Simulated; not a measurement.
# What HF and r²SCAN cost for C2Na2S

C2Na2S has 5 atoms, and is taken here as neutral and with spin multiplicity 1. A run at the r²SCAN-D4/def2-SVP level (76 basis functions) finished in 1.6 s, on 2 threads of an Arm Neoverse V1. Every run below took under ten seconds.

Neighbour distances include: Na–S 2.83 Å, C–S 1.73 Å, Na–Na 4.05 Å, Na–C 2.24 to 2.34 Å. Single points, run with an electronic-structure code. Each run used 2 threads of an Arm Neoverse V1.

| Method | Basis | Energy (hartree) | Wall time | Notes |
| --- | --- | --- | --- | --- |
| r²SCAN-D4 | def2-SVP (76 functions) | −798.53263 | 1.6 s | no search from other starts |
| HF | STO-3G (37 functions) | −787.57674 | 0.14 s |  |

No ratio is drawn from the two times, since the runs differ in settings.

The r²SCAN-D4/def2-SVP run was launched with `dft run input.yaml --threads 2 --pin off --max-ram 4350MiB --events-out events.jsonl --progress --plain --runs-dir runs`.

Each time is the wall time of a single run on a host shared with other jobs, which makes it rough. The times of the program are those of a development build of December 2026. Unless noted, its times include a search for a lower state from other starts. Results belong to these settings; their convergence is not shown here.
